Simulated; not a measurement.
# InGa3N4 at 3 levels of theory: results, times and hardware

The system is a periodic cell of composition InGa3N4. A relaxation of cell and atoms at the r²SCAN level (16 atoms, 4×4×4 k mesh) took 40 s, on 8 threads of an Intel Xeon 6975P-C (Granite Rapids). Every run below took under a minute.

Starting cell: 16 atoms, space group P1, edges of 5.678, 6.244 and 6.556 Å, angles of 105.2°, 90° and 117°, 12.36 Å³ per atom. Relaxations of cell and atoms, run with an electronic-structure code. Settings: a 4×4×4 k mesh; no spin polarisation.

| Method | Basis | Relaxed volume (Å³/atom) | Gap (eV) | Wall time | Hardware |
| --- | --- | --- | --- | --- | --- |
| PBE | PAW (an earlier set), 420 eV | 12.73 | 0.98 | 39 s | 8 threads, Intel Xeon Platinum 8488C (Sapphire Rapids) |
| PBEsol | PAW (an earlier set), 420 eV | 12.30 | 1.11 | 36 s | 8 threads, Intel Xeon Platinum 8488C (Sapphire Rapids) |
| r²SCAN | PAW (an earlier set), 500 eV | 12.33 | 1.51 | 40 s | 8 threads, Intel Xeon 6975P-C (Granite Rapids) |

No ratio to PBE is drawn for r²SCAN, since the runs differ in hardware and settings.

The r²SCAN run was launched with `dft run input.yaml --threads 8 --pin off --max-ram 24576MiB --backend cpu --events-out ev --progress --plain --runs-dir out`.

Each time is the wall time of a single run on a host shared with other jobs, which makes it rough. The times of the program are those of a development build of December 2026. Gaps are read on the k mesh, which can miss the band edges. The results hold for the settings shown, and need not be converged.
